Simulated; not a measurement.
# CHSSi at 6 levels of theory: results, times and hardware

CHSSi has 4 atoms, and is taken here with a charge of +1 and with spin multiplicity 1. A run at the CCSD(T)/def2-TZVPP level (129 basis functions) took 4.7 s, on 2 threads of an Arm Neoverse V1. Every run below took under ten seconds.

Neighbour distances: Si–S 2.38 Å, C–S 1.58 Å, Si–C 2.02 Å, Si–H 1.55 Å. Single points, run with an electronic-structure code. Settings: def2-TZVPP (129 functions). Each one ran with 2 threads of an Arm Neoverse V1.

| Method | Energy (hartree) | Correlation energy (hartree) | HOMO–LUMO gap (eV) | Wall time | Notes |
| --- | --- | --- | --- | --- | --- |
| PBE-D4 | −725.63272 | – | – | 1.2 s |  |
| r²SCAN-D4 | −725.90769 | – | – | 2.9 s |  |
| B3LYP-D4 | −726.02769 | – | – | 1.6 s |  |
| PBE0-D4 | −725.67687 | – | 4.17 | 1.6 s |  |
| ωB97M-V | −725.93692 | – | – | 5.5 s |  |
| CCSD(T) | −724.98370 | −0.46895 | – | 4.7 s | 11 frozen orbitals |

At the same numerical settings on the same kind of machine, r²SCAN-D4 took about 2.4 times as long as PBE-D4, ωB97M-V about 4.6 times and CCSD(T) about 3.9 times.

The CCSD(T) run was launched with `dft run in.yaml --threads 2 --pin off --events-out ev --progress --plain --max-ram 4352MiB`.

Each time is the wall time of a single run on a host shared with other jobs, which makes it rough. The times of the program are those of a development build of December 2026. Unless noted, its times include a search for a lower state from other starts. The results hold for the settings shown, and need not be converged.
